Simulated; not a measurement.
The cost of calculations on TiZnSiO5

The system is a periodic cell of composition TiZnSiO5. A run at the r²SCAN level (16 atoms, 4×4×3 k mesh) needed 2.3 min, on 1 thread of an Arm Neoverse V1. Every run below took under five minutes.

Cell: 16 atoms, space group P1, edges of 5.448, 5.448 and 7.386 Å, angles of 107.1°, 106.8° and 97°, 12.22 Å³ per atom. Single points with forces, stress, populations and field gradients, run with an electronic-structure code. Settings: a 4×4×3 k mesh; no spin polarisation. Hardware for each run: 1 thread of an Arm Neoverse V1.

Method  Basis        Gap (eV)  Pressure (GPa)  Largest force (eV/Å)  Wall time  Notes
PBE     PAW, 420 eV  3.09      −0.8            0.201                 70 s       also fields on a grid
r²SCAN  PAW, 500 eV  3.47      −6.1            0.244                 2.3 min

No ratio is drawn from the two times, since the runs differ in settings.

The r²SCAN run was launched with:
    dft run input.yaml --threads 1 --pin off --max-ram 2560MiB --backend cpu --events-out ev --progress --plain --runs-dir out

Times are wall-clock times, each measured once on a shared host, where other jobs can slow it. The program was a development build of December 2026, and later builds may differ in speed. Gaps are read on the k mesh, which can miss the band edges. The results hold for the settings shown, and need not be converged.
